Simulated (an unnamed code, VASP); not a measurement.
# How long does HSE06 take for YSb?

The system is a crystal of composition YSb. A run at the HSE06 level (2 atoms, 4×4×4 k mesh) took 9.7 min in VASP, with 1 MPI rank on an AMD EPYC 9R45 (Zen 5).

Cell: 2 atoms, space group Pm-3m, edges of 3.802 Å, angles of 90°, 27.49 Å³ per atom. Single points, run with VASP 6.6.1. Settings: a 4×4×4 k mesh; no spin polarisation.

| Method | Basis | Gap (eV) | Pressure (GPa) | Wall time | Hardware | Notes |
| --- | --- | --- | --- | --- | --- | --- |
| PBE | PAW (Sb, Y_sv), 500 eV | none | −0.1 | 7.8 s | 1 MPI rank, Intel Xeon Platinum 8481C (Sapphire Rapids) |  |
| r²SCAN | PAW (Sb, Y_sv), 550 eV | none | −0.3 | 76 s | 1 MPI rank, Intel Xeon Platinum 8481C (Sapphire Rapids) | also fields on a grid |
| HSE06 | PAW (Sb, Y_sv), 520 eV | none | −0.9 | 9.7 min | 1 MPI rank, AMD EPYC 9R45 (Zen 5) |  |

No ratio to PBE is drawn for r²SCAN or HSE06, since the runs differ in hardware or settings. The times of r²SCAN and HSE06 include a first step with PBE, which took 12 s and 5.5 s.

The cell is the same as above. Single points, run with the unnamed code. Settings: no spin polarisation.

| Method | Basis | k mesh | Gap (eV) | Pressure (GPa) | Notes |
| --- | --- | --- | --- | --- | --- |
| PBE | PAW, 420 eV | 4×4×4 | none | −0.2 | also forces and stress |
| r²SCAN | PAW, 500 eV | 6×6×6 | none | – | also optical spectra |
| HSE06 | PAW, 420 eV | 4×4×4 | none | −0.3 | also forces and stress |

No ratio to PBE is drawn for r²SCAN or HSE06, because of different hardware or settings or a very short run.

Starting cell: 2 atoms, space group Pm-3m, edges of 3.750 Å, angles of 90°, 26.36 Å³ per atom. Relaxation of cell and atoms, computed with the unnamed code. Further output: fields on a grid. Settings: plane waves to 500 eV with PAW; a 6×6×6 k mesh; no spin polarisation; r²SCAN+rVV10. Result: relaxed volume 27.15 Å³/atom, no gap.

Each step of the HSE06 (VASP) run was launched with `mpirun -np 1 vasp_std > vasp.out`.

Each time is the wall time of a single run on a host shared with other jobs, which makes it rough. The unnamed code was a development build of December 2026. Results belong to these settings; their convergence is not shown here.
